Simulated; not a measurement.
# What PBE and CCSD(T) cost for BSiNH

BSiNH has 4 atoms, and is taken here with a charge of +1 and with spin multiplicity 5, which need not be its ground state. A run at the CCSD(T)/def2-QZVPP level (214 basis functions) needed 55 s, on 4 threads of an Arm Neoverse V1. Every run below took under a minute.

Neighbour distances: B–Si 1.93 Å, B–N 1.32 Å, Si–H 1.48 Å. Single points, computed with an electronic-structure code. Settings: unrestricted.

| Method | Basis | Energy (hartree) | Correlation energy (hartree) | Wall time | Hardware | Notes |
| --- | --- | --- | --- | --- | --- | --- |
| PBE | cc-pVDZ (51 functions) | −368.87097 | – | 4.7 s | 1 thread, Arm Neoverse V2 |  |
| B97M-V | cc-pVDZ (51 functions) | −369.05944 | – | 18 s | 1 thread, Arm Neoverse V2 |  |
| r²SCAN | cc-pVDZ (51 functions) | −369.05827 | – | 6.5 s | 1 thread, Arm Neoverse V2 | also forces |
| HF | cc-pVDZ (51 functions) | −368.20081 | – | 1.1 s | 1 thread, Arm Neoverse V2 |  |
| B3LYP | cc-pVDZ (51 functions) | −369.14738 | – | 2.1 s | 1 thread, Arm Neoverse V2 |  |
| r²SCANh | cc-pVDZ (51 functions) | −369.05485 | – | 4.2 s | 1 thread, Arm Neoverse V2 |  |
| ωB97M-V | cc-pVDZ (51 functions) | −369.08046 | – | 8.0 s | 1 thread, Arm Neoverse V2 | also forces |
| B2PLYP | cc-pVDZ (51 functions) | −368.92261 | – | 3.9 s | 1 thread, Arm Neoverse V2 | 7 frozen orbitals |
| MP2 | cc-pVDZ (51 functions) | −368.39678 | −0.19597 | 0.99 s | 1 thread, Arm Neoverse V2 | 7 frozen orbitals; also forces |
| RPA@PBE | cc-pVDZ (51 functions) | −368.58652 | −0.41651 | 4.9 s | 1 thread, Arm Neoverse V2 | 7 frozen orbitals |
| CCSD(T) | cc-pVDZ (51 functions) | −368.44631 | −0.24550 | 7.0 s | 1 thread, Arm Neoverse V2 | 7 frozen orbitals; also forces |
| CCSD(T) | def2-TZVPP (118 functions) | −368.52989 | −0.30127 | 25 s | 1 × NVIDIA H100 + 2 threads, AMD EPYC 7R13 (Zen 3) | 7 frozen orbitals |
| CCSD(T) | def2-QZVPP (214 functions) | −368.55966 | −0.31936 | 55 s | 4 threads, Arm Neoverse V1 | 7 frozen orbitals |
| CCSDT(Q) | cc-pVDZ (51 functions) | −368.44837 | −0.24756 | 45 s | 1 thread, Arm Neoverse V2 | 7 frozen orbitals |

No ratio to PBE/cc-pVDZ is drawn for the higher levels, because of different hardware or settings or searches for a lower state. CCSDT(Q)/cc-pVDZ lies 2.06 millihartree below CCSD(T)/cc-pVDZ.

The CCSD(T)/def2-QZVPP run was launched with `dft run in.yaml --threads 4 --pin off --events-out ev --progress --plain --max-ram 9574MiB`.

Each time is the wall time of a single run on a shared host, where other jobs can slow it. Other jobs may have used the GPU too. The program was a development build of December 2026, and later builds may differ in speed. Unless noted, its times include a search for a lower state from other starts. Results belong to these settings; their convergence is not shown here.
